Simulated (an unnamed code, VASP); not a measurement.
Zn16Al16N16O16: results and run times by method

The system is an interface cell of composition Zn16Al16N16O16. A run at the HSE06 level (64 atoms, 3×4×1 k mesh) needed 1.9 min in the unnamed code, on one NVIDIA H100 GPU and 4 threads of an AMD EPYC 7R13 (Zen 3).

Cell: 64 atoms, edges of 4.984, 3.114 and 44.937 Å, angles of 90°. Single points with forces, populations and analysis of states, computed with the unnamed code. Settings: a 3×4×1 k mesh; no spin polarisation. Each one ran with one NVIDIA H100 GPU and 4 threads of an AMD EPYC 7R13 (Zen 3).

Method  Basis        Gap (eV)  Largest force (eV/Å)  Wall time
r²SCAN  PAW, 500 eV  1.45      0.173                 16 s
HSE06   PAW, 420 eV  2.29      0.218                 1.9 min

No ratio is drawn from the two times, since the runs differ in settings.

Another structure of this composition: 64 atoms, edges of 6.220, 6.220 and 20.748 Å, angles of 90°, 90° and 120°. Single point with forces and stress, run with VASP 6.6.1. Settings: plane waves to 520 eV with PAW (Al, N, O, Zn); a 3×3×1 k mesh; no spin polarisation; PBEsol with 1 MPI rank on an Intel Xeon (Emerald Rapids). Result: gap 0.16 eV, largest force 0.072 eV/Å.

The HSE06 run was launched with:
    dft run in.yaml --threads 4 --pin off --max-ram 42750MiB --runs-dir r --events-out ev --progress --plain --backend cuda --devices 0, --max-vram 37GiB

Each time is the wall time of a single run on a host shared with other jobs, which makes it rough. Other jobs may have used the GPU too. The unnamed code was a development build of December 2026, and later builds may differ in speed. Gaps lie between the cell's highest filled and lowest empty level on the k mesh. The results hold for the settings shown, and need not be converged.
